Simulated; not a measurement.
# What PBE and HSE06 cost for LiMg31O32

The system is a supercell of composition LiMg31O32 with a charge of −1 per cell. A run at the HSE06 level (64 atoms, 1×1×1 shifted k mesh) took 13 s, on one NVIDIA GB300 GPU and 32 threads of an Arm Neoverse V2.

Cell: 64 atoms, edges of 8.429 Å, angles of 90°, 9.36 Å³ per atom. Single points with forces, populations and analysis of states, computed with an electronic-structure code. Settings: a 1×1×1 shifted k mesh; no spin polarisation; symmetry off. Each run used one NVIDIA GB300 GPU and 32 threads of an Arm Neoverse V2.
- r²SCAN (plane waves to 500 eV with PAW): 3.1 s; gap 6.59 eV, largest force 0.044 eV/Å
- HSE06 (plane waves to 420 eV with PAW): 13 s; gap 7.50 eV, largest force 0.057 eV/Å

No cost ratio is given, since the runs differ in settings.

Another structure of this composition, at the start: 64 atoms, edges of 8.434 Å, angles of 90°, 9.37 Å³ per atom. Relaxations of the atoms, computed with an electronic-structure code. Settings: no spin polarisation.
- PBE (plane waves to 420 eV with PAW; 2×2×2 mesh): 22 s on 8 threads of an Arm Neoverse V1; gap 4.71 eV
- r²SCAN (plane waves to 500 eV with PAW; 1×1×1 mesh; also field gradients): 18 s on 8 threads of an Arm Neoverse V2; gap 5.59 eV

No ratio is drawn from the two times, since the runs differ in hardware and settings.

Starting cell: 64 atoms, edges of 8.434 Å, angles of 90°, 9.37 Å³ per atom. Its atoms' positions may differ from those above. Relaxation of the atoms, computed with an electronic-structure code. Further output: field gradients. Settings: plane waves to 420 eV with PAW; a 1×1×1 k mesh; no spin polarisation. HSE06 took 78 s on 8 threads of an Intel Xeon Platinum 8488C (Sapphire Rapids). Result: gap 6.47 eV.

The HSE06 (single point) run was launched with `dft run in.yaml --threads 32 --pin off --max-ram 171000MiB --runs-dir r --events-out ev --progress --plain --backend cuda --devices 0,`.

Times are wall-clock times, each measured once on a shared host, where other jobs can slow it. Other jobs may have used the GPU too. The program was a development build of December 2026, and later builds may differ in speed. Gaps lie between the cell's highest filled and lowest empty level on the k mesh. The 1×1×1 mesh is coarse, and a denser one would cost more. Results belong to these settings; their convergence is not shown here.
